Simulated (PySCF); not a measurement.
# The cost of calculations on C7H9Cl

C7H9Cl (SMILES C=CC1CC12CC2Cl) has 17 atoms, and is taken here as neutral and with spin multiplicity 1. An NMR calculation at the PBE0/pcSseg-1 level (188 basis functions) finished in 28 s in PySCF, on 1 thread of an Arm Neoverse V1. Every run below took under a minute.

Neighbour distances: C–Cl 1.76 Å, C–C 1.32 to 1.52 Å, C–H 1.08 Å. NMR calculations with field gradients, run with PySCF 2.14.0 (with in-house routines). Settings: pcSseg-1 (188 functions); density fitting. Hardware for each run: 1 thread of an Arm Neoverse V1.
- revPBE: 43 s; mean C shielding 124.7 ppm, mean H shielding 28.85 ppm, HOMO–LUMO gap 5.04 eV
- PBE0: 28 s; mean C shielding 129.3 ppm, mean H shielding 28.80 ppm, HOMO–LUMO gap 7.15 eV

No cost ratio is given, since the runs differ in settings.

Times are wall-clock times, each measured once on a shared host, where other jobs can slow it. Results belong to these settings; their convergence is not shown here.
